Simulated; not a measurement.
CH3GeSi: results and run times by method

CH3GeSi (SMILES [CH2]1[Si+]=[GeH]1) has 6 atoms, and is taken here with a charge of +1 and with spin multiplicity 3, which need not be its ground state. A run at the r²SCAN-D4/def2-SVP level (79 basis functions) finished in 2.6 s, on 2 threads of an Arm Neoverse V2. Every run below took under ten seconds.

Neighbour distances include: Ge–Si 2.60 Å, Ge–C 2.11 Å, Si–C 1.93 Å, Ge–H 1.62 Å. Single points, computed with an electronic-structure code. Settings: unrestricted. Each one ran with 2 threads of an Arm Neoverse V2.

Method     Basis                    Energy (hartree)  Wall time  Notes
r²SCAN-D4  def2-SVP (79 functions)  −2405.56501       2.6 s      no search from other starts
HF         STO-3G (35 functions)    −2376.22422       0.44 s

No ratio is drawn from the two times, since the runs differ in settings.

The r²SCAN-D4/def2-SVP run was launched with:
    dft run input.yaml --threads 2 --pin off --max-ram 4350MiB --events-out events.jsonl --progress --plain --runs-dir runs

Each time is the wall time of a single run on a host shared with other jobs, which makes it rough. The program was a development build of December 2026, and later builds may differ in speed. Unless noted, its times include a search for a lower state from other starts. Results belong to these settings; their convergence is not shown here.
